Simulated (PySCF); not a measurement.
# The cost of calculations on C6H9NO

C6H9NO (SMILES CN(C=O)C1C2CC21) has 17 atoms, and is taken here as neutral and with spin multiplicity 1. An NMR calculation at the PBE0/pcSseg-1 level (181 basis functions) needed 31 s in PySCF, on 1 thread of an Arm Neoverse V1.

Neighbour distances: C–O 1.21 Å, C–N 1.35 to 1.45 Å, C–C 1.48 to 1.50 Å, C–H 1.07 to 1.10 Å. NMR calculations with field gradients, computed with PySCF 2.14.0 (with in-house routines). Settings: density fitting. Each one ran with 1 thread of an Arm Neoverse V1.

| Method | Basis | Mean C shielding (ppm) | Mean H shielding (ppm) | HOMO–LUMO gap (eV) | Wall time | Notes |
| --- | --- | --- | --- | --- | --- | --- |
| OLYP | pcSseg-1 (181 functions) | 138.3 | 28.90 | 5.44 | 22 s | continuum solvent, acetonitrile |
| PBE0 | pcSseg-1 (181 functions) | 140.3 | 28.97 | 7.85 | 31 s | also fields on a grid |
| ωB97X | pcSseg-0 (90 functions) | 149.2 | 30.48 | 12.64 | 12 s |  |

No ratio to OLYP/pcSseg-1 is drawn for PBE0/pcSseg-1 or ωB97X/pcSseg-0, since the runs differ in settings.

Times are wall-clock times, each measured once on a shared host, where other jobs can slow it. Results belong to these settings; their convergence is not shown here.
